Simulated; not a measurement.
# The cost of calculations on NaIn32O48

The system is a supercell of composition NaIn32O48 with a charge of +1 per cell. A run at the HSE06 level (81 atoms, 1×1×1 k mesh) needed 37 s, on one NVIDIA H100 GPU and 4 threads of an AMD EPYC 7R13 (Zen 3). Every run below took under a minute.

Cell: 81 atoms, edges of 10.161 Å, angles of 90°, 12.95 Å³ per atom. Single points with forces, populations and analysis of states, computed with an electronic-structure code. Settings: no spin polarisation.
- PBE (plane waves to 420 eV with PAW; 1×1×1 shifted mesh; symmetry off): 4.4 s on one NVIDIA H100 GPU and 4 threads of an AMD EPYC 7R13 (Zen 3); gap 2.21 eV, largest force 0.102 eV/Å
- PBEsol (plane waves to 420 eV with PAW; 1×1×1 mesh): 3.8 s on one NVIDIA H100 GPU and 4 threads of an AMD EPYC 7R13 (Zen 3); gap 1.02 eV, largest force 0.057 eV/Å
- r²SCAN (plane waves to 500 eV with PAW; 1×1×1 shifted mesh; symmetry off): 4.5 s on one NVIDIA GB200 GPU and 8 threads of an Arm Neoverse V2; gap 2.67 eV, largest force 0.088 eV/Å
- HSE06 (plane waves to 420 eV with PAW; 1×1×1 mesh): 37 s on one NVIDIA H100 GPU and 4 threads of an AMD EPYC 7R13 (Zen 3); gap 2.62 eV, largest force 0.090 eV/Å

No ratio to PBE is drawn for r²SCAN or HSE06, since the runs differ in hardware or settings. The gap is 1.60 eV wider with HSE06 than with PBEsol.

The HSE06 run was launched with `dft run in.yaml --threads 4 --pin off --max-ram 38950MiB --runs-dir r --events-out ev --progress --plain --backend cuda --devices 0, --max-vram 37GiB`.

Times are wall-clock times, each measured once on a shared host, where other jobs can slow it. Other jobs may have used the GPU too. The times of the program are those of a development build of December 2026. Gaps lie between the cell's highest filled and lowest empty level on the k mesh. The results hold for the settings shown, and need not be converged.
